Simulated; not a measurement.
What PBE and CCSDT(Q) cost for RuNH3

RuNH3 has 5 atoms, and is taken here with a charge of +1 and with spin multiplicity 6, which need not be its ground state. A run at the CCSDT(Q)/def2-SVP level (60 basis functions) took 20 s, on one NVIDIA H100 GPU and 2 threads of an AMD EPYC 7R13 (Zen 3).

Neighbour distances: Ru–N 2.12 Å, N–H 1.02 Å. Single points, computed with an electronic-structure code. Settings: def2-SVP (60 functions); unrestricted; core potential.

Method    Energy (hartree)  Correlation energy (hartree)  Wall time  Hardware                                            Notes
PBE       −150.98160        –                             22 s       1 thread, AMD EPYC 7R13 (Zen 3)
r²SCAN    −151.05333        –                             77 s       1 thread, AMD EPYC 7R13 (Zen 3)                     also forces
HF        −150.05009        –                             3.9 s      1 thread, AMD EPYC 7R13 (Zen 3)
B3LYP     −151.07243        –                             33 s       1 thread, AMD EPYC 7R13 (Zen 3)
PBE0      −150.97055        –                             44 s       1 thread, AMD EPYC 7R13 (Zen 3)                     also forces
ωB97M-V   −150.92075        –                             1.9 min    1 thread, AMD EPYC 7R13 (Zen 3)                     also forces
PBE-QIDH  −150.76250        –                             12 s       1 thread, AMD EPYC 7R13 (Zen 3)                     5 frozen orbitals
RPA@PBE   −150.50486        −0.48373                      49 s       1 thread, AMD EPYC 7R13 (Zen 3)                     5 frozen orbitals
CCSD(T)   −150.35827        −0.30818                      41 s       1 thread, AMD EPYC 7R13 (Zen 3)                     5 frozen orbitals; also forces
CCSDT(Q)  −150.35918        −0.30909                      20 s       1 × NVIDIA H100 + 2 threads, AMD EPYC 7R13 (Zen 3)  5 frozen orbitals

No ratio to PBE is drawn for the higher levels, because of different hardware or settings or searches for a lower state. CCSDT(Q) lies 0.91 millihartree below CCSD(T).

The CCSDT(Q) run was launched with:
    dft run in.yaml --threads 2 --pin off --events-out ev --progress --plain --max-ram 24576MiB --backend cuda --devices 0, --max-vram 18GiB

Each time is the wall time of a single run on a host shared with other jobs, which makes it rough. Other jobs may have used the GPU too. The program was a development build of December 2026, and later builds may differ in speed. Unless noted, its times include a search for a lower state from other starts. Results belong to these settings; their convergence is not shown here.
